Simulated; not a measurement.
# The cost of calculations on C3H7F3GaN

C3H7F3GaN has 15 atoms, and is taken here as neutral and with spin multiplicity 1. A run at the CCSD(T)/def2-SVP level (165 basis functions) needed 3.7 min, on 2 threads of an Arm Neoverse V1.

Neighbour distances include: Ga–N 2.26 Å, Ga–C 1.98 to 2.00 Å, C–F 1.34 to 1.36 Å, C–N 1.49 Å. Single points, run with an electronic-structure code. Each run used 2 threads of an Arm Neoverse V1.

| Method | Basis | Energy (hartree) | Correlation energy (hartree) | Wall time | Notes |
| --- | --- | --- | --- | --- | --- |
| MP2 | def2-TZVPP (363 functions) | −2395.59392 | −1.69990 | 29 s | 16 frozen orbitals |
| CCSD(T) | def2-SVP (165 functions) | −2394.51008 | −1.43191 | 3.7 min | 16 frozen orbitals |

No cost ratio is given, since the runs differ in settings.

The CCSD(T)/def2-SVP run was launched with `dft run input.yaml --threads 2 --pin off --max-ram 5220MiB --events-out events.jsonl --progress --plain --runs-dir runs`.

Each time is the wall time of a single run on a shared host, where other jobs can slow it. The times of the program are those of a development build of December 2026. Unless noted, its times include a search for a lower state from other starts. Results belong to these settings; their convergence is not shown here.
